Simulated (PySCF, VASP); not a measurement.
# Timings for SiH3Cl: revPBE, G₀W₀@PBE0 and more

The system is SiH3Cl in a periodic box. A run at the G₀W₀@PBE0 level (5 atoms, 1×1×1 k mesh) needed 11 s in PySCF, on 2 threads of an Intel Xeon at 2.7 GHz, building on an earlier run.

Cell: 5 atoms, edges of 12.000 Å, angles of 90°. Single points, computed with PySCF 2.14.0. Settings: Gaussian basis def2-svp (all-electron); a 1×1×1 k mesh; no spin polarisation; integrals read from an earlier run. Each run used 2 threads of an Intel Xeon at 2.7 GHz.

| Method | Gap (eV) | Correlation energy (eV/atom) | Wall time | Notes |
| --- | --- | --- | --- | --- |
| RPA@PBE | – | −2.313 | 14 s | 10 frozen bands; time includes a second solve with a finite-size correction |
| G₀W₀@PBE0 | 13.80 | – | 11 s | 10 frozen bands |

No cost ratio is given, because of a start from an earlier run. The 13.80 eV of G₀W₀@PBE0 is a quasiparticle gap; its starting point has 9.22 eV.

The cell is the same as above. Single point with forces, run with VASP 6.6.1. Settings: plane waves to 390 eV with PAW (Cl, H, Si); a 1×1×1 k mesh; no spin polarisation. Result: gap 6.55 eV, largest force 0.322 eV/Å.

The G₀W₀@PBE0 run was launched with `OMP_NUM_THREADS=2 python -u run.py > log`.

Times are wall-clock times, each measured once on a host shared with other jobs, which makes it rough. Gaps lie between the cell's highest filled and lowest empty level on the k mesh. Results belong to these settings; their convergence is not shown here.
